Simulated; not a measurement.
# Timings for SiN3H3: r²SCAN, CCSD(T) and more

SiN3H3 (SMILES [NH-][N+]#[Si]N) has 7 atoms, and is taken here as neutral and with spin multiplicity 1. A run at the CCSD(T)/def2-TZVP level (148 basis functions) finished in 17 s, on 2 threads of an Arm Neoverse V2. Every run below took under a minute.

Neighbour distances: Si–N 1.72 to 1.74 Å, N–N 1.23 Å, N–H 1.01 to 1.04 Å. Single points, run with an electronic-structure code. Each run used 2 threads of an Arm Neoverse V2.
- PBE0 (def2-TZVPD, 181 functions; also forces): 2.9 s; energy −455.27296 hartree, HOMO–LUMO gap 4.09 eV, dipole 1.90 D
- CCSD(T) (def2-TZVP, 148 functions; 8 frozen orbitals): 17 s; energy −454.81091 hartree, correlation energy −0.76077 hartree

No ratio is drawn from the two times, since the runs differ in settings.

Another geometry was used too. Neighbour distances: Si–N 1.65 to 1.71 Å, N–N 1.25 Å, N–H 1.01 to 1.04 Å. Single point, computed with an electronic-structure code. Settings: def2-SVP (75 functions); no search from other starts. r²SCAN-D4 took 0.99 s on 2 threads of an Arm Neoverse V2. Result: energy −455.15645 hartree.

The CCSD(T)/def2-TZVP run was launched with `dft run input.yaml --threads 2 --pin off --max-ram 4350MiB --events-out events.jsonl --progress --plain --runs-dir runs`.

Times are wall-clock times, each measured once on a shared host, where other jobs can slow it. The times of the program are those of a development build of December 2026. Unless noted, its times include a search for a lower state from other starts. Results belong to these settings; their convergence is not shown here.
